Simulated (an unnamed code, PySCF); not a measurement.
The cost of calculations on C3H5ClO

C3H5ClO (SMILES ClCC1CO1) has 10 atoms, and is taken here as neutral and with spin multiplicity 1. A run at the CCSD(T)/def2-TZVPP level (236 basis functions) finished in 2.0 min in the unnamed code, on 4 threads of an Arm Neoverse V1.

Neighbour distances: C–Cl 1.78 Å, C–O 1.42 Å, C–C 1.46 to 1.50 Å, C–H 1.09 Å. Single points, run with the unnamed code. Each one ran with 4 threads of an Arm Neoverse V1.

Method     Basis                       Energy (hartree)  Correlation energy (hartree)  HOMO–LUMO gap (eV)  Dipole (D)  Wall time  Notes
LDA        def2-TZVPP (236 functions)  −649.68241        –                             5.96                –           1.1 s
BLYP-D4    def2-TZVPP (236 functions)  −652.73781        –                             6.06                –           1.9 s
B97M-V     def2-TZVPP (236 functions)  −652.65908        –                             6.93                –           8.5 s
r²SCAN-D4  def2-TZVPP (236 functions)  −652.66047        –                             6.72                0.55        4.4 s      also forces
HSE06-D4   def2-TZVPP (236 functions)  −652.41339        –                             8.05                –           2.7 s
LC-ωPBE    def2-TZVPP (236 functions)  −652.55546        –                             14.10               –           2.2 s
PBE0-D4    def2-TZVPP (236 functions)  −652.43183        –                             8.85                –           2.5 s
B2PLYP     def2-TZVPP (236 functions)  −652.50897        –                             –                   –           4.5 s      9 frozen orbitals
MP2        def2-QZVPP (448 functions)  −651.93420        −0.99557                      –                   –           19 s       9 frozen orbitals
RPA@PBE    def2-TZVPP (236 functions)  −652.35053        −1.48674                      –                   –           4.5 s      9 frozen orbitals
CCSD(T)    def2-TZVPP (236 functions)  −651.92199        −1.00494                      –                   –           2.0 min    9 frozen orbitals

With matching settings and hardware, B2PLYP/def2-TZVPP took about 4.1 times as long as LDA/def2-TZVPP, RPA@PBE/def2-TZVPP about 4.1 times and CCSD(T)/def2-TZVPP about 110 times. No ratio to LDA/def2-TZVPP is drawn for r²SCAN-D4/def2-TZVPP or MP2/def2-QZVPP, since the runs differ in settings.

Neighbour distances: C–Cl 1.78 Å, C–O 1.42 Å, C–C 1.46 to 1.50 Å, C–H 1.09 Å. NMR calculations, computed with PySCF 2.14.0 (with in-house routines). Settings: pcSseg-2 (257 functions); density fitting. Each run used 1 thread of an Arm Neoverse V1.

Method  Mean C shielding (ppm)  Mean H shielding (ppm)  HOMO–LUMO gap (eV)
KT3     131.2                   28.65                   6.12
B97-2   133.2                   28.70                   8.36

The CCSD(T)/def2-TZVPP run was launched with:
    dft run in.yaml --threads 4 --pin off --events-out ev --progress --plain --max-ram 10444MiB

Times are wall-clock times, each measured once on a host shared with other jobs, which makes it rough. The unnamed code was a development build of December 2026, and later builds may differ in speed. Unless noted, its times include a search for a lower state from other starts. The results hold for the settings shown, and need not be converged.
